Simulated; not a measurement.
# How long does r²SCAN take for Au5Zn8?

The system is a periodic cell of composition Au5Zn8. A run at the r²SCAN level (26 atoms, 5×5×5 k mesh) finished in 6.2 min, on 2 threads of an Arm Neoverse N1.

Starting cell: 26 atoms, space group I-43m, edges of 8.164 Å, angles of 109.5°, 16.11 Å³ per atom. Relaxation of cell and atoms, run with an electronic-structure code. Settings: plane waves to 420 eV with PAW; a 6×6×6 k mesh; no spin polarisation. PBE took 11 min on 4 threads of an Intel Xeon at 2.5 GHz (Skylake/Cascade Lake). Result: relaxed volume 16.08 Å³/atom, no gap.

Another cell: 26 atoms, space group I-43m, edges of 8.028 Å, angles of 109.5°, 15.32 Å³ per atom. Single point with forces, stress, populations and field gradients, computed with an electronic-structure code. Settings: plane waves to 500 eV with PAW; a 5×5×5 k mesh; no spin polarisation. r²SCAN took 6.2 min on 2 threads of an Arm Neoverse N1. Result: no gap, pressure 1.4 GPa, largest force 0.071 eV/Å.

The r²SCAN run was launched with `dft run input.yaml --threads 2 --pin off --max-ram 5120MiB --backend cpu --events-out ev --progress --plain --runs-dir out`.

Each time is the wall time of a single run on a shared host, where other jobs can slow it. The program was a development build of December 2026, and later builds may differ in speed. The results hold for the settings shown, and need not be converged.
